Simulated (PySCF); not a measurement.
How long does PBE0 take for C3H2BF3O2?

C3H2BF3O2 (SMILES OB(O)C#CC(F)(F)F) has 11 atoms, and is taken here as neutral and with spin multiplicity 1. An NMR calculation at the PBE0/aug-pcSseg-1 level (252 basis functions) took 32 s in PySCF, on 1 thread of an Arm Neoverse V1.

Neighbour distances include: C–F 1.34 to 1.35 Å, B–O 1.34 to 1.35 Å, C–C 1.20 to 1.46 Å, B–C 1.55 Å. NMR calculations, computed with PySCF 2.14.0 (with in-house routines). Settings: density fitting. Hardware for each run: 1 thread of an Arm Neoverse V1.

Method   Basis                         Mean C shielding (ppm)  Mean H shielding (ppm)  HOMO–LUMO gap (eV)  Wall time  Notes
HCTH407  pcSseg-1 (163 functions)      84.4                    26.48                   5.65                28 s       continuum solvent, chloroform; also field gradients
PBE0     aug-pcSseg-1 (252 functions)  82.5                    27.17                   7.74                32 s

No ratio is drawn from the two times, since the runs differ in settings.

Times are wall-clock times, each measured once on a shared host, where other jobs can slow it. Results belong to these settings; their convergence is not shown here.
